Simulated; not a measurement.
The cost of calculations on SnPH7

SnPH7 has 9 atoms, and is taken here as neutral and with spin multiplicity 1. A geometry optimisation at the PBE0/def2-SVP level (79 basis functions) took 73 s, on 1 thread of an Arm Neoverse V1. Every run below took under five minutes.

Neighbour distances at the start: Sn–H 1.71 to 1.73 Å, P–H 1.42 to 1.43 Å. No bond of normal length joins SnH4 and PH3, which come within 1.87 Å. Geometry optimisation, computed with an electronic-structure code. Settings: def2-SVP (79 functions); core potential. PBE0 took 73 s on 1 thread of an Arm Neoverse V1. Result: energy −559.55078 hartree, dipole 0.78 D.

Neighbour distances at the start: Sn–H 1.72 to 1.74 Å, P–H 1.43 to 1.44 Å. No bond of normal length joins SnH4 and PH3, which come within 1.87 Å. Geometry optimisation, run with an electronic-structure code. Settings: def2-SVP (79 functions); core potential. PBE took 28 s on 2 threads of an Arm Neoverse V1. Result: energy −559.49791 hartree, dipole 0.74 D.

The PBE0 run was launched with:
    dft run input.yaml --threads 1 --pin off --max-ram 2048MiB --backend cpu --events-out ev --progress --plain --runs-dir out

Each time is the wall time of a single run on a shared host, where other jobs can slow it. The program was a development build of December 2026, and later builds may differ in speed. Unless noted, its times include a search for a lower state from other starts. Results belong to these settings; their convergence is not shown here.
